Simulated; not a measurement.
# The cost of calculations on Cs2Cu3F

The system is a crystal of composition Cs2Cu3F. A run at the r²SCAN level (6 atoms, 6×6×4 k mesh) needed 67 s, on 1 thread of an Arm Neoverse N1. Every run below took under ten minutes.

Starting cell: 6 atoms, space group Cmmm, edges of 4.385, 4.385 and 9.849 Å, angles of 90°, 90° and 101.5°, 30.93 Å³ per atom. Relaxation of cell and atoms, computed with an electronic-structure code. Further output: populations. Settings: plane waves to 420 eV with PAW; a 4×4×2 k mesh; spin-polarised. PBE took 9.0 min on 1 thread of an Arm Neoverse N1. Result: relaxed volume 36.41 Å³/atom, gap 0.45 eV.

Another cell: 6 atoms, space group P6/mmm, edges of 4.840, 4.840 and 10.854 Å, angles of 90°, 90° and 120°, 36.69 Å³ per atom. Single point with forces and stress, run with an electronic-structure code. Settings: plane waves to 500 eV with PAW; a 6×6×4 k mesh; no spin polarisation. r²SCAN took 67 s on 1 thread of an Arm Neoverse N1. Result: no gap, pressure −0.9 GPa, largest force 0.039 eV/Å.

The r²SCAN run was launched with `dft run input.yaml --threads 1 --pin off --max-ram 2560MiB --backend cpu --events-out ev --progress --plain --runs-dir out`.

Each time is the wall time of a single run on a host shared with other jobs, which makes it rough. The times of the program are those of a development build of December 2026. Gaps are read on the k mesh, which can miss the band edges. Some runs may not have reached the lowest state. The results hold for the settings shown, and need not be converged.
